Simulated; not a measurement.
The cost of calculations on MoH4O5

MoH4O5 has 10 atoms, and is taken here as neutral and with spin multiplicity 1. A run at the CCSD(T)/def2-SVP level (121 basis functions) finished in 23 s, on 4 threads of an Arm Neoverse V2, building on an earlier run. Every run below took under a minute.

Neighbour distances: Mo–O 1.69 to 2.39 Å, O–O 1.45 Å, Mo–H 1.74 Å, O–H 0.98 to 1.00 Å. Single points, computed with an electronic-structure code. Settings: no search from other starts; core potential; started from an earlier run. Hardware for each run: 4 threads of an Arm Neoverse V2.

Method     Basis                      Energy (hartree)  Correlation energy (hartree)  HOMO–LUMO gap (eV)  Dipole (D)  Wall time  Notes
PBE-D4     def2-TZVP (219 functions)  −446.61351        –                             3.40                2.82        2.2 s      also forces
r²SCAN-D4  def2-TZVP (219 functions)  −446.80639        –                             3.86                –           3.7 s
PBE0-D4    def2-TZVP (219 functions)  −446.51117        –                             5.97                –           2.6 s
PBE-QIDH   def2-TZVP (219 functions)  −446.35670        –                             –                   –           5.0 s      5 frozen orbitals
CCSD(T)    def2-SVP (121 functions)   −445.18504        −1.44786                      –                   –           23 s       5 frozen orbitals

No ratio to PBE-D4/def2-TZVP is drawn for the higher levels, since the runs differ in settings.

The CCSD(T)/def2-SVP run was launched with:
    dft run in.yaml --threads 4 --pin off --events-out ev --progress --plain --max-ram 8704MiB

Times are wall-clock times, each measured once on a shared host, where other jobs can slow it. The program was a development build of December 2026, and later builds may differ in speed. The results hold for the settings shown, and need not be converged.
